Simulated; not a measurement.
How long does B3LYP take for CH7BFN?

CH7BFN has 11 atoms, and is taken here as neutral and with spin multiplicity 1. A geometry optimisation at the B3LYP-D4/6-31G* level (74 basis functions) took 49 s, on 1 thread of an Intel Xeon 6975P-C (Granite Rapids). Every run below took under five minutes.

Neighbour distances at the start include: B–F 1.34 Å, B–N 1.47 Å, N–H 1.01 Å, C–H 1.10 Å. No bond of normal length joins BNH3F and CH4, which come within 2.27 Å. Geometry optimisation, computed with an electronic-structure code. Settings: 6-31G* (74 functions). B3LYP-D4 took 49 s on 1 thread of an Intel Xeon 6975P-C (Granite Rapids). Result: energy −221.87268 hartree, dipole 2.37 D.

Neighbour distances at the start include: B–F 1.34 Å, B–N 1.40 Å, N–H 1.02 Å, C–H 1.10 Å. No bond of normal length joins BNH3F and CH4, which come within 2.13 Å. Geometry optimisation, run with an electronic-structure code. Settings: 6-31G* (74 functions). PBE took 78 s on 1 thread of an Arm Neoverse V1. Result: energy −221.57649 hartree, dipole 2.53 D.

The B3LYP-D4 run was launched with:
    dft run input.yaml --threads 1 --pin off --max-ram 2048MiB --backend cpu --events-out ev --progress --plain --runs-dir out

Each time is the wall time of a single run on a host shared with other jobs, which makes it rough. The program was a development build of December 2026, and later builds may differ in speed. Unless noted, its times include a search for a lower state from other starts. Results belong to these settings; their convergence is not shown here.
